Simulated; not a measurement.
# Timings for SeO4: LDA, B3LYP and more

SeO4 (SMILES O=[Se](=O)([O-])[O-]) has 5 atoms, and is taken here with a charge of −2 and with spin multiplicity 1. A geometry optimisation at the B3LYP-D4/def2-TZVPPD level (217 basis functions) needed 17 s, on 4 threads of an Intel Xeon Platinum 8488C (Sapphire Rapids). Every run below took under a minute.

Neighbour distances at the start: Se–O 1.70 Å. Geometry optimisations, computed with an electronic-structure code.
- LDA (def2-SVPD, 133 functions): 22 s on 2 threads of an AMD EPYC (Zen 3); energy −2696.31629 hartree
- r²SCAN-D4 (def2-TZVPPD, 217 functions): 13 s on 4 threads of an Intel Xeon Platinum 8488C (Sapphire Rapids); energy −2702.33332 hartree
- HF (def2-SVPD, 133 functions): 49 s on 2 threads of an AMD EPYC (Zen 3); energy −2698.56494 hartree
- B3LYP-D4 (def2-TZVPPD, 217 functions): 17 s on 4 threads of an Intel Xeon Platinum 8488C (Sapphire Rapids); energy −2702.51883 hartree
- PBE0-D4 (def2-TZVPPD, 217 functions): 20 s on 4 threads of an AMD EPYC 7R43 (Zen 3); energy −2701.88168 hartree

No ratio to LDA/def2-SVPD is drawn for r²SCAN-D4/def2-TZVPPD, B3LYP-D4/def2-TZVPPD or PBE0-D4/def2-TZVPPD, since the runs differ in hardware and settings.

The B3LYP-D4/def2-TZVPPD run was launched with `dft run input.yaml --threads 4 --pin off --max-ram 10240MiB --backend cpu --events-out ev --progress --plain --runs-dir out`.

Times are wall-clock times, each measured once on a shared host, where other jobs can slow it. The program was a development build of December 2026, and later builds may differ in speed. Unless noted, its times include a search for a lower state from other starts. Results belong to these settings; their convergence is not shown here.
